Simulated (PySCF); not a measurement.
# C6H10O2: results and run times by method

C6H10O2 (SMILES C=CC(=O)OC(C)C) has 18 atoms, and is taken here as neutral and with spin multiplicity 1. A TDDFT calculation at the PBE0/def2-SVPD level (246 basis functions) needed 47 s in PySCF, on 1 thread of an Arm Neoverse V1. Every run below took under a minute.

Neighbour distances: C–O 1.21 to 1.44 Å, C–C 1.32 to 1.53 Å, C–H 1.08 to 1.10 Å. TDDFT calculations with polarisability, computed with PySCF 2.14.0 (with in-house routines). Settings: density fitting. Each one ran with 1 thread of an Arm Neoverse V1.
- OLYP (3-21G, 92 functions; 6 singlets): 15 s; lowest singlet excitation 4.29 eV, HOMO–LUMO gap 4.15 eV
- PBE0 (def2-SVPD, 246 functions; 6 singlets and 2 triplets): 47 s; lowest singlet excitation 4.87 eV, HOMO–LUMO gap 6.69 eV

No ratio is drawn from the two times, since the runs differ in settings.

Times are wall-clock times, each measured once on a shared host, where other jobs can slow it. The results hold for the settings shown, and need not be converged.
